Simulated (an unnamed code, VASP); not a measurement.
CdSe: results and run times by method

The system is a crystal of composition CdSe. A relaxation of cell and atoms at the B3LYP level (2 atoms, 4×4×4 k mesh) took 33 s in the unnamed code, on one NVIDIA H100 GPU and 2 threads of an AMD EPYC 7R13 (Zen 3).

Starting cell: 2 atoms, space group Fm-3m, edges of 4.064 Å, angles of 60°, 23.74 Å³ per atom. Relaxations of cell and atoms, computed with the unnamed code. Settings: no spin polarisation.

Method  Basis                         k mesh    Relaxed volume (Å³/atom)  Gap (eV)  Wall time  Hardware
PBE     PAW, 420 eV                   8×8×8     23.61                     none      3.7 s      2 threads, Arm Neoverse V1
r²SCAN  PAW (an earlier set), 500 eV  12×12×12  22.98                     none      22 s       2 threads, Intel Xeon Platinum 8375C (Ice Lake)
HF      PAW, 420 eV                   4×4×4     25.17                     6.44      79 s       1 × NVIDIA H100 + 2 threads, AMD EPYC 7R13 (Zen 3)
B3LYP   PAW, 420 eV                   4×4×4     24.41                     0.60      33 s       1 × NVIDIA H100 + 2 threads, AMD EPYC 7R13 (Zen 3)
HSE06   PAW, 420 eV                   4×4×4     23.14                     0.39      49 s       2 threads, Intel Xeon Platinum 8259CL (Cascade Lake)
PBE0    PAW, 420 eV                   4×4×4     23.10                     1.05      27 s       1 × NVIDIA H100 + 2 threads, AMD EPYC 7R13 (Zen 3)

No ratio to PBE is drawn for the higher levels, since the runs differ in hardware and settings.

The cell is the same as at the start above. Single points, computed with VASP 6.6.1. Settings: no spin polarisation.

Method  Basis                 k mesh  Gap (eV)  Pressure (GPa)  Notes
PBEsol  PAW (Cd, Se), 520 eV  6×6×6   none      −3.4
r²SCAN  PAW (Cd, Se), 520 eV  6×6×6   0.05      −1.8
HF      PAW (Cd, Se), 520 eV  4×4×4   6.65      3.4             also fields on a grid
B3LYP   PAW (Cd, Se), 400 eV  4×4×4   0.67      1.5

Each step of the B3LYP (VASP) run was launched with:
    mpirun -np 1 vasp_std > vasp.out

Times are wall-clock times, each measured once on a host shared with other jobs, which makes it rough. Other jobs may have used the GPU too. The times of the unnamed code are those of a development build of December 2026. Gaps are read on the k mesh, which can miss the band edges. Results belong to these settings; their convergence is not shown here.
